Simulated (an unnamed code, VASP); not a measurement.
# How long does r²SCAN take for SrRe?

The system is a crystal of composition SrRe. A relaxation of cell and atoms at the r²SCAN level (2 atoms, 12×12×12 k mesh) took 3.3 min in the unnamed code, on 1 thread of an Arm Neoverse V1.

Starting cell: 2 atoms, space group R-3m, edges of 6.260 Å, angles of 33.6°, 33.37 Å³ per atom. Relaxation of cell and atoms, run with the unnamed code. Settings: plane waves to 500 eV with PAW; a 12×12×12 k mesh; no spin polarisation. r²SCAN took 3.3 min on 1 thread of an Arm Neoverse V1. Result: relaxed volume 20.70 Å³/atom, no gap.

Another cell: 2 atoms, space group R-3m, edges of 5.962 Å, angles of 37.7°, 35.64 Å³ per atom. Single point with forces and stress, run with VASP 6.6.1. Settings: plane waves to 600 eV with PAW (Re, Sr_sv); a 6×6×6 k mesh; no spin polarisation; PBE. Result: no gap, pressure −12.1 GPa.

The r²SCAN run was launched with `dft run input.yaml --threads 1 --pin off --max-ram 2048MiB --backend cpu --events-out ev --progress --plain --runs-dir out`.

Times are wall-clock times, each measured once on a host shared with other jobs, which makes it rough. The times of the unnamed code are those of a development build of December 2026. The results hold for the settings shown, and need not be converged.
